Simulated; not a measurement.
How long does CCSD(T) take for C2H6CuN?

C2H6CuN has 10 atoms, and is taken here as neutral and with spin multiplicity 1. A run at the CCSD(T)/def2-TZVPP level (241 basis functions) needed 8.5 min, on 4 threads of an Arm Neoverse V1, building on an earlier run. Every run below took under ten minutes.

Neighbour distances include: Cu–N 1.97 Å, Cu–C 1.87 Å, C–C 1.35 Å, N–H 1.03 Å. Single points, run with an electronic-structure code. Settings: no search from other starts. Each one ran with 4 threads of an Arm Neoverse V1.

Method     Basis                       Energy (hartree)  Correlation energy (hartree)  HOMO–LUMO gap (eV)  Wall time  Notes
LDA        def2-TZVP (174 functions)   −1771.18392       –                             3.37                1.0 s      started from an earlier run
BLYP-D4    def2-TZVP (174 functions)   −1775.20267       –                             3.14                1.8 s      started from an earlier run
r²SCAN-D4  def2-TZVP (174 functions)   −1775.05268       –                             3.87                3.5 s      started from an earlier run
HF         6-31G (66 functions)        −1772.22653       –                             10.19               0.35 s
HSE06-D4   def2-TZVP (174 functions)   −1774.72425       –                             4.28                2.5 s      started from an earlier run
PBE0-D4    def2-TZVP (174 functions)   −1774.73550       –                             5.05                2.3 s      started from an earlier run
ωB97X-V    def2-TZVP (174 functions)   −1774.93502       –                             9.12                6.5 s      started from an earlier run
PBE-QIDH   def2-TZVP (174 functions)   −1774.42177       –                             –                   3.9 s      12 frozen orbitals; started from an earlier run
MP2        def2-TZVP (174 functions)   −1773.64138       −1.01565                      –                   1.8 s      12 frozen orbitals; started from an earlier run
RPA@PBE    def2-TZVP (174 functions)   −1774.00991       −1.45856                      –                   3.5 s      12 frozen orbitals; started from an earlier run
CCSD(T)    def2-TZVPP (241 functions)  −1773.73932       −1.10923                      –                   8.5 min    12 frozen orbitals; started from an earlier run

No ratio to LDA/def2-TZVP is drawn for the higher levels, because of different settings or a start from an earlier run.

The CCSD(T)/def2-TZVPP run was launched with:
    dft run in.yaml --threads 4 --pin off --events-out ev --progress --plain --max-ram 3916MiB

Each time is the wall time of a single run on a host shared with other jobs, which makes it rough. The program was a development build of December 2026, and later builds may differ in speed. The results hold for the settings shown, and need not be converged.
